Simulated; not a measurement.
# CH4GaSi at 2 levels of theory: results, times and hardware

CH4GaSi (SMILES [CH3][Ga+][SiH]) has 7 atoms, and is taken here with a charge of +1 and with spin multiplicity 1. A run at the r²SCAN-D4/def2-SVP level (84 basis functions) finished in 1.2 s, on 1 thread of an Intel Xeon 6975P-C (Granite Rapids).

Neighbour distances: Ga–Si 2.59 Å, Ga–C 2.10 Å, Si–H 1.52 Å, C–H 1.10 Å. Single points, run with an electronic-structure code. Hardware for each run: 1 thread of an Intel Xeon 6975P-C (Granite Rapids).

| Method | Basis | Energy (hartree) | HOMO–LUMO gap (eV) | Wall time | Notes |
| --- | --- | --- | --- | --- | --- |
| r²SCAN-D4 | def2-SVP (84 functions) | −2254.09371 | 1.70 | 1.2 s | no search from other starts |
| HF | STO-3G (36 functions) | −2225.96879 | – | 0.42 s |  |

No cost ratio is given, since the runs differ in settings.

The r²SCAN-D4/def2-SVP run was launched with `dft run input.yaml --threads 1 --pin off --max-ram 2610MiB --events-out events.jsonl --progress --plain --runs-dir runs`.

Each time is the wall time of a single run on a shared host, where other jobs can slow it. The times of the program are those of a development build of December 2026. Unless noted, its times include a search for a lower state from other starts. The results hold for the settings shown, and need not be converged.
